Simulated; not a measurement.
# CH2Cl2Si at 3 levels of theory: results, times and hardware

CH2Cl2Si (SMILES ClC[Si]Cl) has 6 atoms, and is taken here as neutral and with spin multiplicity 1. A run at the CCSD(T)/def2-TZVP level (154 basis functions) needed 40 s, on 1 thread of an Arm Neoverse V2. Every run below took under a minute.

Neighbour distances: Si–Cl 2.13 Å, C–Cl 1.85 Å, Si–C 1.94 Å, C–H 1.09 Å. Single points, computed with an electronic-structure code. Each one ran with 1 thread of an Arm Neoverse V2.

| Method | Basis | Energy (hartree) | Correlation energy (hartree) | HOMO–LUMO gap (eV) | Dipole (D) | Wall time | Notes |
| --- | --- | --- | --- | --- | --- | --- | --- |
| PBE0 | def2-TZVPD (190 functions) | −1248.79078 | – | 4.75 | 2.21 | 11 s | also forces |
| CCSD(T) | def2-TZVP (154 functions) | −1247.73745 | −0.71970 | – | – | 40 s | 16 frozen orbitals |

No cost ratio is given, since the runs differ in settings.

Another geometry was used too. Neighbour distances: Si–Cl 2.07 Å, C–Cl 1.80 Å, Si–C 1.94 Å, C–H 1.09 Å. Single point, run with an electronic-structure code. Settings: def2-SVP (78 functions); no search from other starts. r²SCAN-D4 took 2.1 s on 1 thread of an Arm Neoverse V2. Result: energy −1248.68250 hartree.

The CCSD(T)/def2-TZVP run was launched with `dft run input.yaml --threads 1 --pin off --max-ram 2610MiB --events-out events.jsonl --progress --plain --runs-dir runs`.

Times are wall-clock times, each measured once on a shared host, where other jobs can slow it. The program was a development build of December 2026, and later builds may differ in speed. Unless noted, its times include a search for a lower state from other starts. The results hold for the settings shown, and need not be converged.
